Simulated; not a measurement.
CH7AlGeS at 8 levels of theory: results, times and hardware

CH7AlGeS has 11 atoms, and is taken here as neutral and with spin multiplicity 1. A run at the CCSD(T)/def2-TZVPP level (261 basis functions) needed 3.3 min, on 4 threads of an Arm Neoverse V1. Every run below took under five minutes.

Neighbour distances include: Al–Ge 2.47 Å, Al–S 2.47 Å, C–S 1.86 Å, Al–C 1.96 Å. Single points, computed with an electronic-structure code. Each one ran with 4 threads of an Arm Neoverse V1.

Method     Basis                       Energy (hartree)  Correlation energy (hartree)  HOMO–LUMO gap (eV)  Dipole (D)  Wall time  Notes
PBE-D4     def2-TZVPP (261 functions)  −2759.29335       –                             4.66                1.96        3.1 s      also forces
r²SCAN-D4  def2-TZVPP (261 functions)  −2759.88719       –                             5.15                1.98        6.0 s      also forces
B3LYP-D4   def2-TZVPP (261 functions)  −2760.08199       –                             6.14                1.90        6.5 s      also forces
PBE0-D4    def2-TZVPP (261 functions)  −2759.41408       –                             6.53                –           4.4 s
ωB97X-V    def2-TZVPP (261 functions)  −2759.67226       –                             10.66               –           11 s
B2PLYP     def2-TZVPP (261 functions)  −2759.31375       –                             –                   –           7.5 s      20 frozen orbitals
MP2        def2-QZVPP (496 functions)  −2757.84935       −1.00126                      –                   –           30 s       20 frozen orbitals
CCSD(T)    def2-TZVPP (261 functions)  −2757.57401       −0.78812                      –                   –           3.3 min    20 frozen orbitals

With matching settings and hardware, r²SCAN-D4/def2-TZVPP took about 1.9 times as long as PBE-D4/def2-TZVPP, and B3LYP-D4/def2-TZVPP about 2.1 times. No ratio to PBE-D4/def2-TZVPP is drawn for the other higher levels, since the runs differ in settings.

The CCSD(T)/def2-TZVPP run was launched with:
    dft run in.yaml --threads 4 --pin off --events-out ev --progress --plain --max-ram 10444MiB

Times are wall-clock times, each measured once on a shared host, where other jobs can slow it. The times of the program are those of a development build of December 2026. Unless noted, its times include a search for a lower state from other starts. Results belong to these settings; their convergence is not shown here.
